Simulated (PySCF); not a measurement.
# How long does PBE0 take for CH11AlBClO5Si3?

CH11AlBClO5Si3 has 23 atoms, and is taken here as neutral and with spin multiplicity 1. An NMR calculation at the PBE0/pcSseg-1 level (294 basis functions) needed 2.8 min in PySCF, on 1 thread of an Intel Xeon Platinum 8488C (Sapphire Rapids).

Neighbour distances include: Si–Cl 2.07 Å, Al–Cl 2.26 Å, Si–O 1.58 to 1.71 Å, Al–O 1.65 to 1.72 Å. NMR calculations with field gradients and a triplet excitation, run with PySCF 2.14.0 (with in-house routines). Settings: density fitting. Each run used 1 thread of an Intel Xeon Platinum 8488C (Sapphire Rapids).

| Method | Basis | Mean C shielding (ppm) | Mean H shielding (ppm) | HOMO–LUMO gap (eV) | Wall time | Notes |
| --- | --- | --- | --- | --- | --- | --- |
| KT2 | 6-31G (150 functions) | 150.2 | 28.08 | 2.61 | 45 s | continuum solvent, tetrahydrofuran |
| PBE0 | pcSseg-1 (294 functions) | 135.2 | 26.99 | 4.72 | 2.8 min | also fields on a grid |

No cost ratio is given, since the runs differ in settings.

Times are wall-clock times, each measured once on a shared host, where other jobs can slow it. Results belong to these settings; their convergence is not shown here.
